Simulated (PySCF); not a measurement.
# How long does PBE0 take for C7H11OP?

C7H11OP (SMILES CC#CP(CC)C(C)=O) has 20 atoms, and is taken here as neutral and with spin multiplicity 1. An NMR calculation at the PBE0/pcSseg-1 level (215 basis functions) took 41 s in PySCF, on 1 thread of an Intel Xeon Platinum 8488C (Sapphire Rapids).

Neighbour distances: C–P 1.76 to 1.88 Å, C–O 1.21 Å, C–C 1.22 to 1.52 Å, C–H 1.10 Å. NMR calculations, computed with PySCF 2.14.0 (with in-house routines). Settings: pcSseg-1 (215 functions); density fitting. Each run used 1 thread of an Intel Xeon Platinum 8488C (Sapphire Rapids).

| Method | Mean C shielding (ppm) | Mean H shielding (ppm) | HOMO–LUMO gap (eV) | Wall time | Notes |
| --- | --- | --- | --- | --- | --- |
| PBE0 | 112.8 | 29.27 | 5.59 | 41 s | continuum solvent, chloroform; also field gradients |
| ωB97X-D | 113.5 | 29.53 | 9.23 | 47 s |  |

No cost ratio is given, since the runs differ in settings.

Times are wall-clock times, each measured once on a host shared with other jobs, which makes it rough. The results hold for the settings shown, and need not be converged.
